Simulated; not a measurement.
# The cost of calculations on CoH4O2Cl2

CoH4O2Cl2 has 9 atoms, and is taken here as neutral and with spin multiplicity 4, which need not be its ground state. A run at the CCSD(T)/def2-SVP level (115 basis functions) finished in 21 s, on 4 threads of an AMD EPYC 9R45 (Zen 5), building on an earlier run.

Neighbour distances: Co–Cl 2.23 Å, Co–O 2.10 Å, O–H 0.97 to 0.98 Å. Single points, computed with an electronic-structure code. Settings: unrestricted; no search from other starts; started from an earlier run. Each run used 4 threads of an AMD EPYC 9R45 (Zen 5).

| Method | Basis | Energy (hartree) | Correlation energy (hartree) | Wall time | Notes |
| --- | --- | --- | --- | --- | --- |
| PBE-D4 | def2-TZVP (205 functions) | −2455.50703 | – | 1.9 s |  |
| revPBE-D4 | def2-TZVP (205 functions) | −2455.97193 | – | 2.0 s |  |
| B97M-V | def2-TZVP (205 functions) | −2455.69850 | – | 13 s |  |
| r²SCAN-D4 | def2-TZVP (205 functions) | −2456.13872 | – | 6.5 s |  |
| HF | def2-TZVP (205 functions) | −2452.72881 | – | 4.6 s |  |
| B3LYP-D4 | 6-31G (79 functions) | −2455.94619 | – | 1.4 s |  |
| PBE0-D4 | def2-TZVP (205 functions) | −2455.59235 | – | 6.0 s |  |
| r²SCANh-D4 | def2-TZVP (205 functions) | −2456.11056 | – | 8.5 s |  |
| B2PLYP | def2-TZVP (205 functions) | −2455.69819 | – | 6.5 s | 17 frozen orbitals |
| MP2 | def2-TZVP (205 functions) | −2454.08439 | −1.35556 | 2.5 s | 17 frozen orbitals |
| CCSD(T) | def2-SVP (115 functions) | −2453.06349 | −1.01710 | 21 s | 17 frozen orbitals |

No ratio to PBE-D4/def2-TZVP is drawn for the higher levels, because of different settings or a start from an earlier run.

The CCSD(T)/def2-SVP run was launched with `dft run in.yaml --threads 4 --pin off --events-out ev --progress --plain --max-ram 8704MiB`.

Each time is the wall time of a single run on a host shared with other jobs, which makes it rough. The program was a development build of December 2026, and later builds may differ in speed. Results belong to these settings; their convergence is not shown here.
